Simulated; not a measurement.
Timings for C2H8HfO4: PBE, CCSD(T) and more

C2H8HfO4 has 15 atoms, and is taken here as neutral and with spin multiplicity 1. A run at the CCSD(T)/def2-TZVP level (268 basis functions) took 4.5 min, on 8 threads of an Intel Xeon Platinum 8175M (Skylake). Every run below took under five minutes.

Neighbour distances: Hf–O 1.93 to 1.98 Å, C–C 1.41 Å, O–H 0.95 Å, C–H 1.09 Å. No bond of normal length joins HfH3O4, C2H4 and H, which come within 1.23 Å. The geometry comes from a search for a transition state. Single points, computed with an electronic-structure code. Settings: core potential. Hardware for each run: 8 threads of an Intel Xeon Platinum 8175M (Skylake).

Method     Basis                      Energy (hartree)  Dipole (D)  Wall time  Notes
LDA        def2-TZVPP                 −427.26970        1.74        2.3 s      also forces
PBE-D4     def2-TZVPP                 −429.88492        1.70        3.2 s      also forces
B97M-V     def2-TZVPP                 −430.18629        1.66        10 s       also forces
r²SCAN-D4  def2-TZVPP                 −430.11003        1.72        4.7 s      also forces
B3LYP-D4   def2-TZVPP                 −430.31850        1.72        5.5 s      also forces
PBE0-D4    def2-TZVPP                 −429.84558        1.74        5.7 s      also forces
ωB97M-V    def2-TZVPP                 −430.06019        1.81        12 s       also forces
PBE-QIDH   def2-TZVPP                 −429.70619        –           7.7 s
MP2        def2-TZVPP                 −429.29776        –           5.4 s
CCSD(T)    def2-TZVP (268 functions)  −429.30756        –           4.5 min

At the same numerical settings on the same kind of machine, r²SCAN-D4/def2-TZVPP took about 1.5 times as long as PBE-D4/def2-TZVPP, and ωB97M-V/def2-TZVPP about 3.7 times. No ratio to PBE-D4/def2-TZVPP is drawn for PBE-QIDH/def2-TZVPP, MP2/def2-TZVPP or CCSD(T)/def2-TZVP, since the runs differ in settings.

The CCSD(T)/def2-TZVP run was launched with:
    dft run input.yaml --threads 8 --pin off --max-ram 18432MiB --backend cpu --events-out ev --progress --plain --runs-dir out

Each time is the wall time of a single run on a host shared with other jobs, which makes it rough. The program was a development build of December 2026, and later builds may differ in speed. Unless noted, its times include a search for a lower state from other starts. Results belong to these settings; their convergence is not shown here.
